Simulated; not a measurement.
# The cost of calculations on As6

As6 has 6 atoms, and is taken here with a charge of +1 and with spin multiplicity 2. A run at the RPA@PBE/def2-SVP level (192 basis functions) finished in 17 s, on 4 threads of an Arm Neoverse V2, building on an earlier run.

Neighbour distances: As–As 2.41 to 2.95 Å. Single points, computed with an electronic-structure code. Settings: unrestricted; no search from other starts. Each one ran with 4 threads of an Arm Neoverse V2.

| Method | Basis | Energy (hartree) | Correlation energy (hartree) | Wall time | Notes |
| --- | --- | --- | --- | --- | --- |
| BLYP-D4 | def2-SVP (192 functions) | −13413.81235 | – | 6.5 s | started from an earlier run |
| PBE-D4 | def2-SVP (192 functions) | −13411.50583 | – | 6.5 s | started from an earlier run |
| B97M-V | def2-SVP (192 functions) | −13410.98305 | – | 32 s | started from an earlier run |
| r²SCAN-D4 | def2-SVP (192 functions) | −13413.45198 | – | 20 s | started from an earlier run; also forces |
| HF | 6-31G (162 functions) | −13402.83403 | – | 20 s |  |
| B3LYP-D4 | 6-31G (162 functions) | −13413.16541 | – | 13 s |  |
| PBE0-D4 | def2-SVP (192 functions) | −13411.85889 | – | 17 s | started from an earlier run |
| MP2 | def2-SVP (192 functions) | −13404.72919 | −1.36942 | 27 s | 54 frozen orbitals; started from an earlier run |
| RPA@PBE | def2-SVP (192 functions) | −13405.16824 | −1.91381 | 17 s | 54 frozen orbitals; started from an earlier run |

With matching settings and hardware, B3LYP-D4/6-31G took about 0.63 times as long as HF/6-31G. A ratio under one can come from fewer iterations or a quieter host. No ratio to HF/6-31G is drawn for PBE0-D4/def2-SVP, MP2/def2-SVP or RPA@PBE/def2-SVP, since the runs differ in settings.

The RPA@PBE/def2-SVP run was launched with `dft run in.yaml --threads 4 --pin off --events-out ev --progress --plain --max-ram 4787MiB`.

Each time is the wall time of a single run on a host shared with other jobs, which makes it rough. The program was a development build of December 2026, and later builds may differ in speed. Results belong to these settings; their convergence is not shown here.
